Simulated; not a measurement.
# Timings for B63N63S: PBE, HSE06 and more

The system is a supercell of composition B63N63S. A run at the HSE06 level (127 atoms, 1×1×1 shifted k mesh) took 16 s, on one NVIDIA H100 GPU and 4 threads of an AMD EPYC 7R13 (Zen 3), building on an earlier run. Every run below took under a minute.

Cell: 127 atoms, edges of 9.953, 9.953 and 12.991 Å, angles of 90°, 90° and 120°, 8.78 Å³ per atom. Single points with forces, computed with an electronic-structure code. Settings: no spin polarisation. Each one ran with one NVIDIA H100 GPU and 4 threads of an AMD EPYC 7R13 (Zen 3).

| Method | Basis | k mesh | Gap (eV) | Largest force (eV/Å) | Wall time | Notes |
| --- | --- | --- | --- | --- | --- | --- |
| PBE | PAW (an earlier set), 420 eV | 2×2×2 shifted | 2.48 | 0.115 | 8.4 s | started from an earlier run; also populations and analysis of states |
| r²SCAN | PAW (an earlier set), 500 eV | 1×1×1 shifted | 2.79 | 0.196 | 2.9 s |  |
| HSE06 | PAW (an earlier set), 420 eV | 1×1×1 shifted | 3.74 | 0.428 | 16 s | started from an earlier run; also populations and analysis of states |

No ratio to PBE is drawn for r²SCAN or HSE06, since the runs differ in settings.

Each time is the wall time of a single run on a shared host, where other jobs can slow it. Other jobs may have used the GPU too. The program was a development build of December 2026, and later builds may differ in speed. Gaps lie between the cell's highest filled and lowest empty level on the k mesh. The 1×1×1 mesh is coarse, and a denser one would cost more. Results belong to these settings; their convergence is not shown here.
